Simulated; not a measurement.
CH7BFGeN at 8 levels of theory: results, times and hardware

CH7BFGeN has 12 atoms, and is taken here as neutral and with spin multiplicity 1. A run at the CCSD(T)/def2-TZVPP level (270 basis functions) finished in 6.2 min, on 4 threads of an Arm Neoverse V2.

Neighbour distances include: Ge–C 2.03 Å, B–Ge 2.10 Å, C–F 1.37 Å, C–N 1.49 Å. Single points, computed with an electronic-structure code. Each run used 4 threads of an Arm Neoverse V2.

Method     Basis                       Energy (hartree)  Correlation energy (hartree)  HOMO–LUMO gap (eV)  Dipole (D)  Wall time  Notes
PBE-D4     def2-TZVPP (270 functions)  −2298.26517       –                             5.00                2.77        3.1 s      also forces
r²SCAN-D4  def2-TZVPP (270 functions)  −2298.71188       –                             5.74                2.76        6.5 s      also forces
PBE0-D4    def2-TZVPP (270 functions)  −2298.33583       –                             6.95                –           4.1 s
ωB97M-V    def2-TZVPP (270 functions)  −2298.62801       –                             10.55               2.61        16 s       also forces
ωB97X-V    def2-TZVPP (270 functions)  −2298.57773       –                             11.12               –           11 s
B2PLYP     def2-TZVPP (270 functions)  −2298.29816       –                             –                   –           8.0 s      13 frozen orbitals
MP2        def2-QZVPP (527 functions)  −2297.32249       −1.33675                      –                   –           44 s       13 frozen orbitals
CCSD(T)    def2-TZVPP (270 functions)  −2297.02402       −1.08982                      –                   –           6.2 min    13 frozen orbitals

On like hardware and at like settings, r²SCAN-D4/def2-TZVPP took about 2.1 times as long as PBE-D4/def2-TZVPP, and ωB97M-V/def2-TZVPP about 5.0 times. No ratio to PBE-D4/def2-TZVPP is drawn for the other higher levels, since the runs differ in settings.

The CCSD(T)/def2-TZVPP run was launched with:
    dft run in.yaml --threads 4 --pin off --events-out ev --progress --plain --max-ram 10444MiB

Times are wall-clock times, each measured once on a host shared with other jobs, which makes it rough. The program was a development build of December 2026, and later builds may differ in speed. Unless noted, its times include a search for a lower state from other starts. Results belong to these settings; their convergence is not shown here.
